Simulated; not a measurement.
# What HF and r²SCAN cost for AlSiH2O2

AlSiH2O2 (SMILES [OH][AlH-]1[O+]=[Si]1) has 6 atoms, and is taken here as neutral and with spin multiplicity 2. A run at the r²SCAN-D4/def2-SVP level (74 basis functions) finished in 8.1 s, on 1 thread of an AMD EPYC (Zen 3). Every run below took under ten seconds.

Neighbour distances include: Al–Si 2.46 Å, Si–O 1.61 Å, Al–O 1.65 to 1.78 Å, Al–H 1.52 Å. Single points, computed with an electronic-structure code. Settings: unrestricted. Each run used 1 thread of an AMD EPYC (Zen 3).

| Method | Basis | Energy (hartree) | Wall time | Notes |
| --- | --- | --- | --- | --- |
| r²SCAN-D4 | def2-SVP (74 functions) | −683.21889 | 8.1 s | no search from other starts |
| HF | STO-3G (30 functions) | −673.44016 | 2.2 s |  |

No ratio is drawn from the two times, since the runs differ in settings. A busy host probably lengthened the run of HF/STO-3G.

The r²SCAN-D4/def2-SVP run was launched with `dft run input.yaml --threads 1 --pin off --max-ram 2610MiB --events-out events.jsonl --progress --plain --runs-dir runs`.

Times are wall-clock times, each measured once on a host shared with other jobs, which makes it rough. The program was a development build of December 2026, and later builds may differ in speed. Unless noted, its times include a search for a lower state from other starts. Results belong to these settings; their convergence is not shown here.
